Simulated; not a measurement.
Ca32SbF63: results and run times by method

The system is a supercell of composition Ca32SbF63 with a charge of −2 per cell. A run at the HSE06 level (96 atoms, 1×1×1 shifted k mesh) took 32 s, on one NVIDIA GB200 GPU and 8 threads of an Arm Neoverse V2.

Cell: 96 atoms, edges of 10.843 Å, angles of 90°, 13.28 Å³ per atom. Single point with forces, populations and analysis of states, computed with an electronic-structure code. Settings: plane waves to 420 eV with PAW; a 1×1×1 shifted k mesh; no spin polarisation; symmetry off. HSE06 took 32 s on one NVIDIA GB200 GPU and 8 threads of an Arm Neoverse V2. Result: gap 4.46 eV, largest force 0.050 eV/Å.

Starting cell: 96 atoms, edges of 10.843 Å, angles of 90°, 13.28 Å³ per atom. Its atoms' positions may differ from those above. Relaxation of the atoms, computed with an electronic-structure code. Further output: populations. Settings: plane waves to 420 eV with PAW; a 1×1×1 shifted k mesh; no spin polarisation; symmetry off. PBEsol took 14 s on one NVIDIA GB200 GPU and 8 threads of an Arm Neoverse V2. Result: gap 3.37 eV.

The HSE06 run was launched with:
    dft run in.yaml --threads 8 --pin off --max-ram 118750MiB --runs-dir r --events-out ev --progress --plain --backend cuda --devices 0, --max-vram 170GiB

Times are wall-clock times, each measured once on a shared host, where other jobs can slow it. Other jobs may have used the GPU too. The times of the program are those of a development build of December 2026. Gaps lie between the cell's highest filled and lowest empty level on the k mesh. The results hold for the settings shown, and need not be converged.
